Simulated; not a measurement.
# The cost of calculations on AuPClF3

AuPClF3 (SMILES F[P+](F)(F)[Au-][Cl]) has 6 atoms, and is taken here as neutral and with spin multiplicity 3, which need not be its ground state. A run at the CCSD(T)/def2-SVP level (110 basis functions) needed 2.0 min, on 2 threads of an Arm Neoverse V1. Every run below took under five minutes.

Neighbour distances: Au–Cl 2.56 Å, Au–P 2.43 Å, P–F 1.58 to 1.59 Å. Single points, computed with an electronic-structure code. Settings: unrestricted; core potential. Each run used 2 threads of an Arm Neoverse V1.
- MP2 (def2-TZVPP, 233 functions; 13 frozen orbitals): 28 s; energy −1235.26424 hartree, correlation energy −1.70581 hartree
- CCSD(T) (def2-SVP, 110 functions; 13 frozen orbitals): 2.0 min; energy −1234.04384 hartree, correlation energy −1.18972 hartree

No ratio is drawn from the two times, since the runs differ in settings.

Another geometry was used too. Neighbour distances: Au–Cl 2.26 Å, Au–P 2.19 Å, P–F 1.57 Å. Single point, run with an electronic-structure code. Settings: def2-TZVPD (252 functions); unrestricted; core potential. PBE0 took 2.9 min on 2 threads of an Arm Neoverse V1. Result: energy −1236.42564 hartree.

The CCSD(T)/def2-SVP run was launched with `dft run input.yaml --threads 2 --pin off --max-ram 5220MiB --events-out events.jsonl --progress --plain --runs-dir runs`.

Times are wall-clock times, each measured once on a shared host, where other jobs can slow it. The program was a development build of December 2026, and later builds may differ in speed. Unless noted, its times include a search for a lower state from other starts. Results belong to these settings; their convergence is not shown here.
